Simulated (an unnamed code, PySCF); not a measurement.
# Timings for C5H10O2: LDA, CCSD(T) and more

C5H10O2 (SMILES CCCCC(=O)O) has 17 atoms, and is taken here as neutral and with spin multiplicity 1. A run at the CCSD(T)/def2-TZVPP level (357 basis functions) took 13 s in the unnamed code, on one NVIDIA H100 GPU and 2 threads of an AMD EPYC 7R13 (Zen 3).

Neighbour distances: C–O 1.20 to 1.35 Å, C–C 1.50 to 1.52 Å, O–H 0.97 Å, C–H 1.09 to 1.10 Å. Single points, run with the unnamed code.

| Method | Basis | Energy (hartree) | Correlation energy (hartree) | HOMO–LUMO gap (eV) | Dipole (D) | Wall time | Hardware | Notes |
| --- | --- | --- | --- | --- | --- | --- | --- | --- |
| LDA | def2-TZVPP (357 functions) | −344.25327 | – | 5.47 | – | 4.9 s | 1 × NVIDIA H100 + 2 threads, AMD EPYC 7R13 (Zen 3) |  |
| BLYP-D4 | def2-TZVPP (357 functions) | −347.06365 | – | 5.54 | – | 7.5 s | 1 × NVIDIA H100 + 2 threads, AMD EPYC 7R13 (Zen 3) |  |
| B97M-V | def2-TZVPP (357 functions) | −347.13184 | – | 6.38 | – | 7.5 s | 1 × NVIDIA H100 + 2 threads, AMD EPYC 7R13 (Zen 3) |  |
| r²SCAN-D4 | def2-TZVPP (357 functions) | −346.97916 | – | 6.13 | 1.50 | 7.5 s | 1 × NVIDIA H100 + 2 threads, AMD EPYC 7R13 (Zen 3) | also forces |
| HF | STO-3G (45 functions) | −340.54383 | – | – | 0.78 | 0.65 s | 2 threads, AMD EPYC 7R13 (Zen 3) | also forces |
| BHLYP-D4 | def2-TZVPP (357 functions) | −346.98130 | – | 11.16 | – | 6.0 s | 1 × NVIDIA H100 + 2 threads, AMD EPYC 7R13 (Zen 3) |  |
| HSE06-D4 | def2-TZVPP (357 functions) | −346.76079 | – | 7.53 | – | 6.0 s | 1 × NVIDIA H100 + 2 threads, AMD EPYC 7R13 (Zen 3) |  |
| PBE0-D4 | def2-TZVPP (357 functions) | −346.78036 | – | 8.33 | – | 8.0 s | 1 × NVIDIA H100 + 2 threads, AMD EPYC 7R13 (Zen 3) |  |
| PBE-QIDH | def2-TZVPP (357 functions) | −346.72252 | – | – | – | 6.0 s | 1 × NVIDIA H100 + 2 threads, AMD EPYC 7R13 (Zen 3) | 7 frozen orbitals |
| MP2 | def2-QZVPP (699 functions) | −346.48656 | −1.41178 | – | – | 8.5 s | 1 × NVIDIA H100 + 2 threads, AMD EPYC 7R13 (Zen 3) | 7 frozen orbitals |
| RPA@PBE | def2-TZVPP (357 functions) | −347.10654 | −2.12276 | – | – | 5.5 s | 1 × NVIDIA H100 + 2 threads, AMD EPYC 7R13 (Zen 3) | 7 frozen orbitals |
| CCSD(T) | def2-TZVPP (357 functions) | −346.48142 | −1.42239 | – | – | 13 s | 1 × NVIDIA H100 + 2 threads, AMD EPYC 7R13 (Zen 3) | 7 frozen orbitals |

No ratio to LDA/def2-TZVPP is drawn for the higher levels, because of different settings or a GPU on a shared host.

Neighbour distances: C–O 1.20 to 1.35 Å, C–C 1.50 to 1.52 Å, O–H 0.97 Å, C–H 1.09 to 1.10 Å. NMR calculations, run with PySCF 2.14.0 (with in-house routines). Settings: pcSseg-2 (392 functions); density fitting. Each one ran with 2 threads of an Intel Xeon at 2.5 GHz.

| Method | Mean C shielding (ppm) | Mean H shielding (ppm) | HOMO–LUMO gap (eV) |
| --- | --- | --- | --- |
| KT3 | 126.0 | 29.68 | 5.74 |
| B97-2 | 126.7 | 29.71 | 7.96 |

The CCSD(T)/def2-TZVPP run was launched with `dft run in.yaml --threads 2 --pin off --events-out ev --progress --plain --max-ram 32768MiB --backend cuda --devices 0, --max-vram 18GiB`.

Times are wall-clock times, each measured once on a shared host, where other jobs can slow it. Other jobs may have used the GPU too. The unnamed code was a development build of December 2026, and later builds may differ in speed. Unless noted, its times include a search for a lower state from other starts. Results belong to these settings; their convergence is not shown here.
